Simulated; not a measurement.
# B2H2 at 13 levels of theory: results, times and hardware

B2H2 has 4 atoms, and is taken here as neutral and with spin multiplicity 3, which need not be its ground state. A run at the CCSD(T)/def2-QZVPP level (174 basis functions) took 9.5 s, on 4 threads of an Arm Neoverse V1. Every run below took under a minute.

Neighbour distances: B–B 1.53 Å, B–H 1.18 Å. Single points, run with an electronic-structure code.

| Method | Basis | Energy (hartree) | Correlation energy (hartree) | Wall time | Hardware | Notes |
| --- | --- | --- | --- | --- | --- | --- |
| LDA | cc-pVDZ (38 functions) | −50.15359 | – | 0.27 s | 1 thread, AMD EPYC 7R13 (Zen 3) | unrestricted |
| PBE | cc-pVDZ (38 functions) | −50.67059 | – | 0.51 s | 1 thread, AMD EPYC 7R13 (Zen 3) | unrestricted |
| r²SCAN | cc-pVDZ (38 functions) | −50.72780 | – | 1.1 s | 1 thread, AMD EPYC 7R13 (Zen 3) | unrestricted |
| HF | cc-pVDZ (38 functions) | −50.42588 | – | 0.15 s | 1 thread, AMD EPYC 7R13 (Zen 3) | unrestricted |
| B3LYP | cc-pVDZ (38 functions) | −50.77257 | – | 0.48 s | 1 thread, AMD EPYC 7R13 (Zen 3) | unrestricted |
| PBE0 | cc-pVDZ (38 functions) | −50.68780 | – | 0.54 s | 1 thread, AMD EPYC 7R13 (Zen 3) | unrestricted |
| ωB97M-V | cc-pVDZ (38 functions) | −50.72750 | – | 1.4 s | 1 thread, AMD EPYC 7R13 (Zen 3) | unrestricted |
| B2PLYP | cc-pVDZ (38 functions) | −50.69471 | – | 0.58 s | 1 thread, AMD EPYC 7R13 (Zen 3) | 2 frozen orbitals; unrestricted |
| RPA@PBE | cc-pVDZ (38 functions) | −50.68566 | −0.26996 | 0.58 s | 1 thread, AMD EPYC 7R13 (Zen 3) | 2 frozen orbitals; unrestricted |
| CCSD(T) | cc-pVDZ (38 functions) | −50.58589 | −0.16002 | 0.69 s | 1 thread, AMD EPYC 7R13 (Zen 3) | 2 frozen orbitals; unrestricted |
| CCSD(T) | def2-QZVPP (174 functions) | −50.64064 | −0.19882 | 9.5 s | 4 threads, Arm Neoverse V1 | 2 frozen orbitals; unrestricted |
| CCSDT(Q) | cc-pVDZ (38 functions) | −50.58713 | −0.16125 | 7.5 s | 1 thread, AMD EPYC 7R13 (Zen 3) | 2 frozen orbitals; unrestricted |
| CCSDTQ | cc-pVDZ (38 functions) | −50.58715 | −0.16127 | 9.5 s | 1 × NVIDIA H100 + 5 threads, AMD EPYC 7R13 (Zen 3) | 2 frozen orbitals; unrestricted |
| full CI | cc-pVDZ (38 functions) | −50.58714 | – | 44 s | 1 × NVIDIA H100 + 5 threads, AMD EPYC 7R13 (Zen 3) | 2 frozen orbitals; restricted open-shell |

No ratio to PBE/cc-pVDZ is drawn for the higher levels, because of different hardware or settings or searches for a lower state. CCSDTQ/cc-pVDZ lies 1.26 millihartree below CCSD(T)/cc-pVDZ.

The CCSD(T)/def2-QZVPP run was launched with `dft run in.yaml --threads 4 --pin off --events-out ev --progress --plain --max-ram 9574MiB`.

Each time is the wall time of a single run on a host shared with other jobs, which makes it rough. The times of the program are those of a development build of December 2026. Unless noted, its times include a search for a lower state from other starts. The results hold for the settings shown, and need not be converged.
